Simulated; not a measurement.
# C2H3FMg: results and run times by method

C2H3FMg has 7 atoms, and is taken here as neutral and with spin multiplicity 1. A run at the CCSD(T)/def2-TZVPP level (167 basis functions) finished in 54 s, on 2 threads of an Arm Neoverse V2.

Neighbour distances include: Mg–F 2.06 Å, Mg–C 2.05 Å, C–F 1.53 Å, C–C 1.31 Å. Single points, computed with an electronic-structure code. Settings: def2-TZVPP (167 functions). Hardware for each run: 2 threads of an Arm Neoverse V2.
- PBE-D4: 1.7 s; energy −377.63155 hartree
- r²SCAN-D4: 3.1 s; energy −377.83769 hartree
- B3LYP-D4: 2.3 s; energy −377.98756 hartree
- PBE0-D4: 2.2 s; energy −377.65275 hartree, HOMO–LUMO gap 6.98 eV
- ωB97M-V: 7.5 s; energy −377.88087 hartree
- CCSD(T) (4 frozen orbitals): 54 s; energy −377.37019 hartree, correlation energy −0.82863 hartree

At the same numerical settings on the same kind of machine, r²SCAN-D4 took about 1.8 times as long as PBE-D4, ωB97M-V about 4.5 times and CCSD(T) about 32 times.

The CCSD(T) run was launched with `dft run in.yaml --threads 2 --pin off --events-out ev --progress --plain --max-ram 4352MiB`.

Each time is the wall time of a single run on a shared host, where other jobs can slow it. The times of the program are those of a development build of December 2026. Unless noted, its times include a search for a lower state from other starts. Results belong to these settings; their convergence is not shown here.
